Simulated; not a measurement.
# Cd16ZnSi15P32: results and run times by method

The system is a supercell of composition Cd16ZnSi15P32 with a charge of −2 per cell. A run at the HSE06 level (64 atoms, 1×1×1 shifted k mesh) finished in 32 s, on one NVIDIA GB300 GPU and 8 threads of an Arm Neoverse V2. Every run below took under a minute.

Cell: 64 atoms, edges of 11.289, 11.289 and 10.501 Å, angles of 90°, 20.91 Å³ per atom. Single point with forces, populations and analysis of states, computed with an electronic-structure code. Settings: plane waves to 420 eV with PAW; a 1×1×1 shifted k mesh; no spin polarisation; symmetry off. HSE06 took 32 s on one NVIDIA GB300 GPU and 8 threads of an Arm Neoverse V2. Result: gap 2.40 eV, largest force 0.329 eV/Å.

Starting cell: 64 atoms, edges of 11.289, 11.289 and 10.501 Å, angles of 90°, 20.91 Å³ per atom. Its atoms' positions may differ from those above. Relaxation of the atoms, computed with an electronic-structure code. Further output: populations. Settings: plane waves to 420 eV with PAW; a 1×1×1 shifted k mesh; no spin polarisation; symmetry off. PBEsol took 7.4 s on one NVIDIA GB300 GPU and 8 threads of an Arm Neoverse V2. Result: gap 1.61 eV.

The HSE06 run was launched with `dft run in.yaml --threads 8 --pin off --max-ram 118750MiB --runs-dir r --events-out ev --progress --plain --backend cuda --devices 0,`.

Times are wall-clock times, each measured once on a shared host, where other jobs can slow it. Other jobs may have used the GPU too. The program was a development build of December 2026, and later builds may differ in speed. Gaps lie between the cell's highest filled and lowest empty level on the k mesh. Some runs may not have reached the lowest state. Results belong to these settings; their convergence is not shown here.
